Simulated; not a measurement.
# What PBE and CCSD(T) cost for CH6MgSi

CH6MgSi has 9 atoms, and is taken here as neutral and with spin multiplicity 1. A run at the CCSD(T)/def2-TZVPP level (189 basis functions) needed 97 s, on 2 threads of an Arm Neoverse V1. Every run below took under five minutes.

Neighbour distances: Mg–C 2.03 Å, Si–H 1.48 to 1.50 Å, C–H 1.10 Å. No bond of normal length joins CH2Mg and SiH4, which come within 2.32 Å. Single points, computed with an electronic-structure code. Settings: def2-TZVPP (189 functions). Hardware for each run: 2 threads of an Arm Neoverse V1.

| Method | Energy (hartree) | Correlation energy (hartree) | HOMO–LUMO gap (eV) | Wall time | Notes |
| --- | --- | --- | --- | --- | --- |
| PBE-D4 | −530.83380 | – | – | 2.5 s |  |
| r²SCAN-D4 | −531.08141 | – | – | 4.9 s |  |
| B3LYP-D4 | −531.23213 | – | – | 2.3 s |  |
| PBE0-D4 | −530.88129 | – | 2.30 | 2.4 s |  |
| ωB97M-V | −531.08414 | – | – | 9.5 s |  |
| CCSD(T) | −530.37510 | −0.60530 | – | 97 s | 7 frozen orbitals |

At the same numerical settings on the same kind of machine, r²SCAN-D4 took about 2.0 times as long as PBE-D4, ωB97M-V about 3.9 times and CCSD(T) about 39 times.

The CCSD(T) run was launched with `dft run in.yaml --threads 2 --pin off --events-out ev --progress --plain --max-ram 4352MiB`.

Each time is the wall time of a single run on a shared host, where other jobs can slow it. The times of the program are those of a development build of December 2026. Unless noted, its times include a search for a lower state from other starts. The results hold for the settings shown, and need not be converged.
